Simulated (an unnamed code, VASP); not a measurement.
# The cost of calculations on PaGe3

The system is a crystal of composition PaGe3. A run at the r²SCAN level (4 atoms, 8×8×8 k mesh) finished in 6.8 min in VASP, with 1 MPI rank on an Intel Xeon Platinum 8488C (Sapphire Rapids).

Cell: 4 atoms, space group Pm-3m, edges of 4.346 Å, angles of 90°, 20.52 Å³ per atom. Single point with forces, stress and populations, computed with the unnamed code. Settings: plane waves to 420 eV with PAW; a 6×6×6 k mesh; no spin polarisation; PBE+U (U = 3 eV on Pa) on 2 threads of an Arm Neoverse V2. Result: no gap, pressure −3.0 GPa.

Another cell: 4 atoms, space group Pm-3m, edges of 4.253 Å, angles of 90°, 19.24 Å³ per atom. Single point with fields on a grid, run with VASP 6.6.1. Settings: plane waves to 800 eV with PAW (Ge_d, Pa); an 8×8×8 k mesh; no spin polarisation. r²SCAN took 6.8 min with 1 MPI rank on an Intel Xeon Platinum 8488C (Sapphire Rapids). Result: no gap, pressure −0.1 GPa.

The time of r²SCAN includes a first step with PBE, which took 1.9 min. A busy host probably lengthened the run of r²SCAN.

Each step of the r²SCAN run was launched with `mpirun -np 1 vasp_std > vasp.out`.

Each time is the wall time of a single run on a shared host, where other jobs can slow it. The unnamed code was a development build of December 2026. Results belong to these settings; their convergence is not shown here.
